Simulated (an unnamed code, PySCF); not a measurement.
# The cost of calculations on C4H4F2O

C4H4F2O (SMILES CC(F)=CC(=O)F) has 11 atoms, and is taken here as neutral and with spin multiplicity 1. A run at the CCSD(T)/def2-SVP level (118 basis functions) took 31 s in the unnamed code, on 2 threads of an Arm Neoverse V1.

Neighbour distances: C–F 1.32 to 1.34 Å, C–O 1.19 Å, C–C 1.34 to 1.48 Å, C–H 1.09 to 1.10 Å. Single points, run with the unnamed code. Each one ran with 2 threads of an Arm Neoverse V1.
- MP2 (def2-TZVPP, 273 functions; 7 frozen orbitals): 9.3 s; energy −429.07124 hartree, correlation energy −1.35679 hartree
- CCSD(T) (def2-SVP, 118 functions; 7 frozen orbitals): 31 s; energy −428.33786 hartree, correlation energy −1.13774 hartree

No cost ratio is given, since the runs differ in settings.

Another geometry was used too. Neighbour distances: C–F 1.33 to 1.37 Å, C–O 1.18 Å, C–C 1.34 to 1.48 Å, C–H 1.08 to 1.09 Å. NMR calculation with field gradients, run with PySCF 2.14.0 (with in-house routines). Settings: pcSseg-1 (139 functions); density fitting; PBE0. Result: mean C shielding 68.8 ppm, mean H shielding 28.74 ppm, HOMO–LUMO gap 6.60 eV.

Neighbour distances: C–F 1.33 to 1.37 Å, C–O 1.18 Å, C–C 1.34 to 1.48 Å, C–H 1.08 to 1.09 Å. Single point, computed with the unnamed code. Settings: def2-SVP (118 functions); no search from other starts. r²SCAN-D4 took 2.4 s on 2 threads of an Arm Neoverse V1. Result: energy −429.20077 hartree.

The CCSD(T)/def2-SVP run was launched with `dft run input.yaml --threads 2 --pin off --max-ram 4350MiB --events-out events.jsonl --progress --plain --runs-dir runs`.

Times are wall-clock times, each measured once on a host shared with other jobs, which makes it rough. The times of the unnamed code are those of a development build of December 2026. Unless noted, its times include a search for a lower state from other starts. Results belong to these settings; their convergence is not shown here.
